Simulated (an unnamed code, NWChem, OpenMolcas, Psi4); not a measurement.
# How long does CCSD(T) take for BH2SeF?

BH2SeF (SMILES FB[SeH]) has 5 atoms, and is taken here as neutral and with spin multiplicity 1. A run at the CCSD(T)/aug-cc-pVDZ level (100 basis functions) took 87 s in Psi4, on 1 thread of an Intel Xeon Platinum 8375C (Ice Lake).

Neighbour distances: B–Se 1.93 Å, B–F 1.32 Å, Se–H 1.47 Å, B–H 1.19 Å. Single points, run with OpenMolcas 26.06. Each run used 1 thread of an Arm Neoverse V1.

| Method | Basis | Energy (hartree) | Correlation energy (hartree) | HOMO–LUMO gap (eV) | Dipole (D) | Notes |
| --- | --- | --- | --- | --- | --- | --- |
| HF | def2-SVP (70 functions) | −2524.80902 | – | 13.18 | 1.57 | also forces |
| B3LYP | 6-31G* (69 functions) | −2527.26023 | – | 6.72 | 1.19 | Cartesian functions; also forces |
| PBE0 | def2-SVP (70 functions) | −2526.71244 | – | 7.02 | 1.32 | also forces |
| B2PLYP | 3-21G (44 functions) | −2514.86582 | – | – | – | 11 frozen orbitals |
| CCSD(T) | ANO-S-VDZ (44 functions) | −2525.40616 | −0.23962 | – | – | RICD fitting |

The geometry is the same as above. Single points, computed with NWChem 7.3.0. Each one ran with 1 thread of an Intel Xeon 6975P-C (Granite Rapids).

| Method | Basis | Energy (hartree) | Correlation energy (hartree) | Dipole (D) | Notes |
| --- | --- | --- | --- | --- | --- |
| revPBE-D3(BJ) | 6-31G* (64 functions) | −2526.97827 | – | 1.06 |  |
| B3LYP-D3(0) | STO-3G | −2499.07374 | – | – |  |
| MP2 | def2-SVP (70 functions) | −2525.31481 | −0.50579 | – | 11 frozen orbitals |

No ratio to revPBE-D3(BJ)/6-31G* is drawn for B3LYP-D3(0)/STO-3G or MP2/def2-SVP, since the runs differ in settings.

The geometry is the same as above. Single points, computed with Psi4 1.11. Settings: aug-cc-pVDZ (100 functions).

| Method | Energy (hartree) | Correlation energy (hartree) | HOMO–LUMO gap (eV) | Dipole (D) | Wall time | Hardware | Notes |
| --- | --- | --- | --- | --- | --- | --- | --- |
| PBE | −2527.00233 | – | 4.82 | 1.18 | 2.4 min | 1 thread, AMD EPYC 7571 | also forces |
| PBE0 | −2527.08668 | – | 6.86 | 1.30 | 49 s | 1 thread, Intel Xeon 6975P-C (Granite Rapids) | also forces |
| CCSD(T) | −2525.65906 | −0.47174 | – | – | 87 s | 1 thread, Intel Xeon Platinum 8375C (Ice Lake) | 11 frozen orbitals |

No ratio to PBE is drawn for PBE0 or CCSD(T), since the runs differ in hardware and settings.

Neighbour distances at the start: B–Se 1.99 Å, B–F 1.46 Å, Se–H 1.51 Å, B–H 1.14 Å. Geometry optimisations, run with the unnamed code. Settings: def2-SVP (70 functions).

| Method | Energy (hartree) | Dipole (D) | Hardware | Notes |
| --- | --- | --- | --- | --- |
| PBE-D4 | −2526.63128 | 1.19 | 1 thread, Intel Xeon 6975P-C (Granite Rapids) |  |
| PBE0 | −2526.71251 | 1.32 | 2 threads, Arm Neoverse V2 | unrestricted |

The CCSD(T)/aug-cc-pVDZ run was launched with `psi4 --qcschema job.json -n 1 --memory 1600MB`.

Times are wall-clock times, each measured once on a shared host, where other jobs can slow it. The unnamed code was a development build of December 2026. Results belong to these settings; their convergence is not shown here.
